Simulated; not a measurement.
# What LDA and r²SCAN cost for Ti14CoN16

The system is a supercell of composition Ti14CoN16. A run at the r²SCAN level (31 atoms, 3×3×3 k mesh) needed 5.6 min, on 8 threads of an Arm Neoverse V2. Every run below took under ten minutes.

Cell: 31 atoms, edges of 7.355 Å, angles of 109.5°, 9.88 Å³ per atom. Single points with forces, computed with an electronic-structure code. Settings: a 3×3×3 k mesh; spin-polarised. Hardware for each run: 8 threads of an Arm Neoverse V2.

| Method | Basis | Gap (eV) | Largest force (eV/Å) | Net moment (μB) | Wall time |
| --- | --- | --- | --- | --- | --- |
| LDA | PAW (an earlier set), 420 eV | none | 0.262 | 1.68 | 62 s |
| PBEsol | PAW (an earlier set), 420 eV | none | 0.115 | 1.61 | 62 s |
| r²SCAN | PAW (an earlier set), 500 eV | none | 0.328 | 1.05 | 5.6 min |

No ratio to LDA is drawn for r²SCAN, since the runs differ in settings.

The r²SCAN run was launched with `dft run input.yaml --threads 8 --pin off --max-ram 19783MiB --backend cpu --events-out ev --progress --plain --runs-dir out`.

Each time is the wall time of a single run on a shared host, where other jobs can slow it. The times of the program are those of a development build of December 2026. With spin, its times can include a search for a lower state. Some runs may not have reached the lowest state. The results hold for the settings shown, and need not be converged.
